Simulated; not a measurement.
# PHTeF at 2 levels of theory: results, times and hardware

PHTeF (SMILES FP[Te-]) has 4 atoms, and is taken here with a charge of −1 and with spin multiplicity 3, which need not be its ground state. A run at the PBE0/def2-TZVPD level (151 basis functions) needed 15 s, on 2 threads of an Arm Neoverse V2. Every run below took under a minute.

Neighbour distances: P–Te 2.46 Å, P–F 1.72 Å, P–H 1.44 Å. Single point, computed with an electronic-structure code. Settings: def2-TZVPD (151 functions); unrestricted; core potential. PBE0 took 15 s on 2 threads of an Arm Neoverse V2. Result: energy −709.67853 hartree.

Another geometry was used too. Neighbour distances: P–Te 2.33 Å, P–F 1.72 Å, P–H 1.41 Å. Single point, run with an electronic-structure code. Settings: def2-SVPD (90 functions); unrestricted; no search from other starts; core potential. r²SCAN-D4 took 5.4 s on 2 threads of an Arm Neoverse V2. Result: energy −709.67355 hartree.

The highest filled level lies above zero in at least one run, where the extra charge is then held only by the finite basis.

The PBE0/def2-TZVPD run was launched with `dft run input.yaml --threads 2 --pin off --max-ram 4350MiB --events-out events.jsonl --progress --plain --runs-dir runs`.

Each time is the wall time of a single run on a host shared with other jobs, which makes it rough. The program was a development build of December 2026, and later builds may differ in speed. Unless noted, its times include a search for a lower state from other starts. Results belong to these settings; their convergence is not shown here.
